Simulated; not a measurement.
# Fe18 at 2 levels of theory: results, times and hardware

The system is an interface cell of composition Fe18. A relaxation of the atoms and part of the cell at the r²SCAN+rVV10 level (18 atoms, 8×8×3 k mesh) needed 3.4 min, on one NVIDIA H100 GPU and 2 threads of an AMD EPYC 7R13 (Zen 3).

Starting cell: 18 atoms, edges of 4.041, 4.041 and 16.990 Å, angles of 90°, 90° and 120°. Relaxation of the atoms and part of the cell, computed with an electronic-structure code. Further output: populations. Settings: plane waves to 500 eV with PAW (an earlier set); an 8×8×3 k mesh; spin-polarised. r²SCAN+rVV10 took 3.4 min on one NVIDIA H100 GPU and 2 threads of an AMD EPYC 7R13 (Zen 3). Result: no gap, net moment 47.55 μB.

Another structure of this composition, at the start: 18 atoms, edges of 3.939, 3.939 and 16.562 Å, angles of 90°, 90° and 120°. Relaxation of the atoms and part of the cell, computed with an electronic-structure code. Further output: populations. Settings: plane waves to 420 eV with PAW (an earlier set); an 8×8×3 k mesh; spin-polarised. PBEsol took 12 min on 4 threads of an Intel Xeon Platinum 8488C (Sapphire Rapids). Result: no gap, net moment 37.45 μB.

Times are wall-clock times, each measured once on a shared host, where other jobs can slow it. Other jobs may have used the GPU too. The program was a development build of December 2026, and later builds may differ in speed. With spin, its times can include a search for a lower state. Some runs may not have reached the lowest state. The results hold for the settings shown, and need not be converged.
